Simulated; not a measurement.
# How long does CCSD(T) take for C3H5BN2S?

C3H5BN2S (SMILES Bc1cn(S)cn1) has 12 atoms, and is taken here as neutral and with spin multiplicity 1. A run at the CCSD(T)/def2-SVP level (127 basis functions) took 16 s, on 2 threads of an Intel Xeon Platinum 8488C (Sapphire Rapids). Every run below took under a minute.

Neighbour distances include: N–S 1.72 Å, C–N 1.30 to 1.40 Å, C–C 1.39 Å, B–C 1.53 Å. Single points, run with an electronic-structure code. Each run used 2 threads of an Intel Xeon Platinum 8488C (Sapphire Rapids).

| Method | Basis | Energy (hartree) | Correlation energy (hartree) | Wall time | Notes |
| --- | --- | --- | --- | --- | --- |
| MP2 | def2-TZVPP (298 functions) | −648.83182 | −1.14317 | 8.7 s | 11 frozen orbitals |
| CCSD(T) | def2-SVP (127 functions) | −648.27950 | −1.01024 | 16 s | 11 frozen orbitals |

No ratio is drawn from the two times, since the runs differ in settings.

Another geometry was used too. Neighbour distances include: N–S 1.71 Å, C–N 1.28 to 1.39 Å, C–C 1.38 Å, B–C 1.53 Å. Single point, run with an electronic-structure code. Settings: def2-SVP (127 functions); no search from other starts. r²SCAN-D4 took 1.9 s on 2 threads of an Intel Xeon Platinum 8488C (Sapphire Rapids). Result: energy −649.34441 hartree, HOMO–LUMO gap 4.21 eV.

The CCSD(T)/def2-SVP run was launched with `dft run input.yaml --threads 2 --pin off --max-ram 5220MiB --events-out events.jsonl --progress --plain --runs-dir runs`.

Each time is the wall time of a single run on a host shared with other jobs, which makes it rough. The times of the program are those of a development build of December 2026. Unless noted, its times include a search for a lower state from other starts. Results belong to these settings; their convergence is not shown here.
